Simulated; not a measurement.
How long does CCSD(T) take for C2KO?

C2KO (SMILES [C]1=[C]2[K-][O+]12) has 4 atoms, and is taken here as neutral and with spin multiplicity 2. A run at the CCSD(T)/def2-SVP level (66 basis functions) needed 9.3 s, on 1 thread of an Arm Neoverse V1.

Neighbour distances: K–O 2.48 Å, K–C 2.57 Å, C–O 1.48 to 1.49 Å, C–C 1.38 Å. Single points, computed with an electronic-structure code. Settings: unrestricted. Each run used 1 thread of an Arm Neoverse V1.

Method   Basis                       Energy (hartree)  Correlation energy (hartree)  Dipole (D)  Wall time  Notes
PBE0     def2-TZVPD (150 functions)  −750.89934        –                             11.10       9.9 s      also forces
MP2      def2-TZVPP (126 functions)  −750.31538        −0.67380                      –           7.5 s      8 frozen orbitals
CCSD(T)  def2-SVP (66 functions)     −749.87908        −0.49811                      –           9.3 s      8 frozen orbitals

No ratio to PBE0/def2-TZVPD is drawn for MP2/def2-TZVPP or CCSD(T)/def2-SVP, since the runs differ in settings.

The CCSD(T)/def2-SVP run was launched with:
    dft run input.yaml --threads 1 --pin off --max-ram 2610MiB --events-out events.jsonl --progress --plain --runs-dir runs

Times are wall-clock times, each measured once on a host shared with other jobs, which makes it rough. The program was a development build of December 2026, and later builds may differ in speed. Unless noted, its times include a search for a lower state from other starts. The results hold for the settings shown, and need not be converged.
